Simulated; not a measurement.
# Timings for KSiHS: HF and r²SCAN

KSiHS has 4 atoms, and is taken here as neutral and with spin multiplicity 1. A run at the r²SCAN-D4/def2-SVP level (65 basis functions) finished in 1.4 s, on 1 thread of an Intel Xeon 6975P-C (Granite Rapids). Every run below took under ten seconds.

Neighbour distances: K–S 3.29 Å, K–Si 3.08 Å, Si–S 2.23 Å, S–H 1.33 Å. Single points, run with an electronic-structure code. Hardware for each run: 1 thread of an Intel Xeon 6975P-C (Granite Rapids).
- r²SCAN-D4 (def2-SVP, 65 functions; no search from other starts): 1.4 s; energy −1287.79647 hartree
- HF (STO-3G, 32 functions): 0.16 s; energy −1272.37611 hartree

No ratio is drawn from the two times, since the runs differ in settings.

The r²SCAN-D4/def2-SVP run was launched with `dft run input.yaml --threads 1 --pin off --max-ram 2610MiB --events-out events.jsonl --progress --plain --runs-dir runs`.

Each time is the wall time of a single run on a host shared with other jobs, which makes it rough. The program was a development build of December 2026, and later builds may differ in speed. Unless noted, its times include a search for a lower state from other starts. The results hold for the settings shown, and need not be converged.
